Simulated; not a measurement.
Si5Cl2: results and run times by method

Si5Cl2 has 7 atoms, and is taken here with a charge of −1 and with spin multiplicity 2. A run at the PBE0-D4/def2-TZVPD level (307 basis functions) finished in 79 s, on 4 threads of an Intel Xeon at 2.5 GHz.

Neighbour distances: Si–Cl 2.09 to 2.14 Å, Si–Si 2.28 to 2.70 Å. Single points, computed with an electronic-structure code. Settings: def2-TZVPD (307 functions); unrestricted; no search from other starts. Hardware for each run: 4 threads of an Intel Xeon at 2.5 GHz.

Method     Energy (hartree)  Wall time  Notes
PBE-D4     −2366.96912       31 s       started from an earlier run
revPBE-D4  −2367.62381       32 s       started from an earlier run
PBE0-D4    −2367.15017       79 s

No ratio to PBE-D4 is drawn for PBE0-D4, since the runs differ in settings. The highest filled level lies above zero in at least one run, where the extra charge is then held only by the finite basis.

The PBE0-D4 run was launched with:
    dft run in.yaml --threads 4 --pin off --events-out ev --progress --plain --max-ram 4787MiB

Each time is the wall time of a single run on a shared host, where other jobs can slow it. The program was a development build of December 2026, and later builds may differ in speed. The results hold for the settings shown, and need not be converged.
